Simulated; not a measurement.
# How long does CCSD(T) take for C5H5FOS?

C5H5FOS (SMILES FCOc1cccs1) has 13 atoms, and is taken here as neutral and with spin multiplicity 1. A run at the CCSD(T)/def2-SVP level (141 basis functions) needed 32 s, on 4 threads of an Arm Neoverse V1. Every run below took under a minute.

Neighbour distances include: C–S 1.74 Å, C–F 1.37 Å, C–O 1.36 to 1.39 Å, C–C 1.37 to 1.43 Å. Single points, run with an electronic-structure code. Each run used 4 threads of an Arm Neoverse V1.
- MP2 (def2-TZVPP, 329 functions; 12 frozen orbitals): 9.6 s; energy −765.65672 hartree, correlation energy −1.45333 hartree
- CCSD(T) (def2-SVP, 141 functions; 12 frozen orbitals): 32 s; energy −764.87474 hartree, correlation energy −1.24205 hartree

No cost ratio is given, since the runs differ in settings.

Another geometry was used too. Neighbour distances include: C–S 1.73 Å, C–F 1.37 Å, C–O 1.37 Å, C–C 1.35 to 1.42 Å. Single point, computed with an electronic-structure code. Settings: def2-SVP (141 functions); no search from other starts. r²SCAN-D4 took 1.9 s on 4 threads of an Arm Neoverse V1. Result: energy −766.15031 hartree.

The CCSD(T)/def2-SVP run was launched with `dft run input.yaml --threads 4 --pin off --max-ram 7830MiB --events-out events.jsonl --progress --plain --runs-dir runs`.

Times are wall-clock times, each measured once on a host shared with other jobs, which makes it rough. The program was a development build of December 2026, and later builds may differ in speed. Unless noted, its times include a search for a lower state from other starts. The results hold for the settings shown, and need not be converged.
